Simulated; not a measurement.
# How long does PBE0 take for C6H10F4O4S?

C6H10F4O4S (SMILES COCCOS(=O)(=O)CC(F)(F)C(F)F) has 25 atoms, and is taken here as neutral and with spin multiplicity 3, which need not be its ground state. A run at the PBE0-D4/def2-SVP level (264 basis functions) needed 87 s, on 4 threads of an Intel Xeon at 2.5 GHz. Every run below took under five minutes.

Neighbour distances include: S–O 1.46 to 1.67 Å, C–S 1.82 Å, C–F 1.35 to 1.37 Å, C–O 1.42 to 1.44 Å. Single points, computed with an electronic-structure code. Settings: def2-SVP (264 functions); unrestricted; no search from other starts. Each run used 4 threads of an Intel Xeon at 2.5 GHz.

| Method | Energy (hartree) | Wall time | Notes |
| --- | --- | --- | --- |
| PBE-D4 | −1330.84735 | 38 s | started from an earlier run |
| PBE0-D4 | −1330.85574 | 87 s |  |

No ratio is drawn from the two times, since the runs differ in settings.

The PBE0-D4 run was launched with `dft run in.yaml --threads 4 --pin off --events-out ev --progress --plain --max-ram 6963MiB`.

Times are wall-clock times, each measured once on a shared host, where other jobs can slow it. The program was a development build of December 2026, and later builds may differ in speed. Results belong to these settings; their convergence is not shown here.
